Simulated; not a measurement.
# Timings for Si2SbH7O: HF and r²SCAN

Si2SbH7O has 11 atoms, and is taken here as neutral and with spin multiplicity 1. A run at the r²SCAN-D4/def2-SVP level (111 basis functions) took 2.2 s, on 2 threads of an Intel Xeon Platinum 8259CL (Cascade Lake).

Neighbour distances: Si–Sb 2.59 Å, Si–O 1.62 to 1.64 Å, Sb–H 1.71 Å, Si–H 1.46 to 1.47 Å. No bond of normal length joins Si2SbH5O, H and H, which come within 0.79 Å. Single points, computed with an electronic-structure code. Hardware for each run: 2 threads of an Intel Xeon Platinum 8259CL (Cascade Lake).
- r²SCAN-D4 (def2-SVP, 111 functions; no search from other starts; core potential): 2.2 s; energy −898.39981 hartree, HOMO–LUMO gap 1.88 eV
- HF (STO-3G, 57 functions): 0.64 s; energy −6900.43694 hartree

No ratio is drawn from the two times, since the runs differ in settings.

The r²SCAN-D4/def2-SVP run was launched with `dft run input.yaml --threads 2 --pin off --max-ram 4350MiB --events-out events.jsonl --progress --plain --runs-dir runs`.

Each time is the wall time of a single run on a shared host, where other jobs can slow it. The times of the program are those of a development build of December 2026. Unless noted, its times include a search for a lower state from other starts. The results hold for the settings shown, and need not be converged.
